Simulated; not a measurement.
# What PBE and r²SCAN cost for Rb2PbS2

The system is a crystal of composition Rb2PbS2. A run at the r²SCAN level (5 atoms, 10×10×10 k mesh) took 1.8 min, on 1 thread of an Arm Neoverse V1. Every run below took under five minutes.

Starting cell: 5 atoms, space group Immm, edges of 6.834 Å, angles of 144°, 107.2° and 84°, 34.79 Å³ per atom. Relaxation of cell and atoms, run with an electronic-structure code. Settings: plane waves to 420 eV with PAW; a 10×10×10 k mesh; no spin polarisation. PBE took 3.4 min on 1 thread of an Arm Neoverse V1. Result: relaxed volume 34.96 Å³/atom, gap 0.14 eV.

Another cell: 5 atoms, space group Immm, edges of 6.841 Å, angles of 143.9°, 107.1° and 84.1°, 34.96 Å³ per atom. Single point with forces and stress, run with an electronic-structure code. Settings: plane waves to 500 eV with PAW; a 10×10×10 k mesh; no spin polarisation. r²SCAN took 1.8 min on 1 thread of an Arm Neoverse V1. Result: gap 0.24 eV, pressure −0.7 GPa, largest force 0.048 eV/Å.

The r²SCAN run was launched with `dft run input.yaml --threads 1 --pin off --max-ram 2560MiB --backend cpu --events-out ev --progress --plain --runs-dir out`.

Times are wall-clock times, each measured once on a shared host, where other jobs can slow it. The program was a development build of December 2026, and later builds may differ in speed. Gaps are read on the k mesh, which can miss the band edges. Results belong to these settings; their convergence is not shown here.
